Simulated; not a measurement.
# How long does r²SCAN take for C2HF2MgO?

C2HF2MgO has 7 atoms, and is taken here with a charge of +1 and with spin multiplicity 1. A run at the r²SCAN-D4/def2-SVP level (93 basis functions) needed 1.5 s, on 2 threads of an Intel Xeon at 2.7 GHz. Every run below took under ten seconds.

Neighbour distances include: Mg–F 1.70 Å, Mg–C 2.17 Å, C–F 1.32 Å, C–O 1.24 Å. Single points, computed with an electronic-structure code. Each run used 2 threads of an Intel Xeon at 2.7 GHz.
- r²SCAN-D4 (def2-SVP, 93 functions; no search from other starts): 1.5 s; energy −550.93801 hartree
- HF (STO-3G, 35 functions): 0.18 s; energy −542.18430 hartree

No cost ratio is given, since the runs differ in settings.

The r²SCAN-D4/def2-SVP run was launched with `dft run input.yaml --threads 2 --pin off --max-ram 4350MiB --events-out events.jsonl --progress --plain --runs-dir runs`.

Each time is the wall time of a single run on a host shared with other jobs, which makes it rough. The times of the program are those of a development build of December 2026. Unless noted, its times include a search for a lower state from other starts. Results belong to these settings; their convergence is not shown here.
